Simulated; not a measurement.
# The cost of calculations on C2H7ClSi

C2H7ClSi has 11 atoms, and is taken here as neutral and with spin multiplicity 1. A run at the CCSD(T)/def2-TZVPP level (244 basis functions) took 79 s, on 4 threads of an Arm Neoverse V2. Every run below took under five minutes.

Neighbour distances include: Si–Cl 2.06 Å, Si–C 1.86 Å, C–C 1.53 Å, Si–H 1.48 Å. The geometry need not be a minimum. Single points, computed with an electronic-structure code. Each one ran with 4 threads of an Arm Neoverse V2.

| Method | Basis | Energy (hartree) | Correlation energy (hartree) | HOMO–LUMO gap (eV) | Wall time | Notes |
| --- | --- | --- | --- | --- | --- | --- |
| LDA | def2-TZVPP (244 functions) | −826.79522 | – | – | 1.1 s |  |
| PBE-D4 | def2-TZVPP (244 functions) | −829.77409 | – | – | 1.6 s |  |
| B97M-V | def2-TZVPP (244 functions) | −830.03755 | – | – | 7.5 s |  |
| r²SCAN-D4 | def2-TZVPP (244 functions) | −830.12039 | – | – | 3.2 s |  |
| HF | STO-3G (35 functions) | −819.14699 | – | – | 0.10 s |  |
| B3LYP-D4 | def2-TZVPP (244 functions) | −830.28442 | – | – | 2.0 s |  |
| PBE0-D4 | def2-TZVPP (244 functions) | −829.85951 | – | 8.76 | 2.4 s |  |
| ωB97M-V | def2-TZVPP (244 functions) | −830.12826 | – | – | 6.5 s |  |
| PBE-QIDH | def2-TZVPP (244 functions) | −829.67686 | – | – | 4.0 s | 12 frozen orbitals |
| MP2 | def2-QZVPP (464 functions) | −829.10601 | −0.72163 | – | 17 s | 12 frozen orbitals |
| RPA@PBE | def2-TZVPP (244 functions) | −829.47629 | −1.16392 | – | 3.8 s | 12 frozen orbitals |
| CCSD(T) | def2-TZVPP (244 functions) | −829.11406 | −0.75545 | – | 79 s | 12 frozen orbitals |

At the same numerical settings on the same kind of machine, PBE-QIDH/def2-TZVPP took about 2.4 times as long as PBE-D4/def2-TZVPP, RPA@PBE/def2-TZVPP about 2.3 times and CCSD(T)/def2-TZVPP about 48 times. No ratio to PBE-D4/def2-TZVPP is drawn for MP2/def2-QZVPP, since the runs differ in settings.

The CCSD(T)/def2-TZVPP run was launched with `dft run in.yaml --threads 4 --pin off --events-out ev --progress --plain --max-ram 9574MiB`.

Times are wall-clock times, each measured once on a host shared with other jobs, which makes it rough. The program was a development build of December 2026, and later builds may differ in speed. Unless noted, its times include a search for a lower state from other starts. The results hold for the settings shown, and need not be converged.
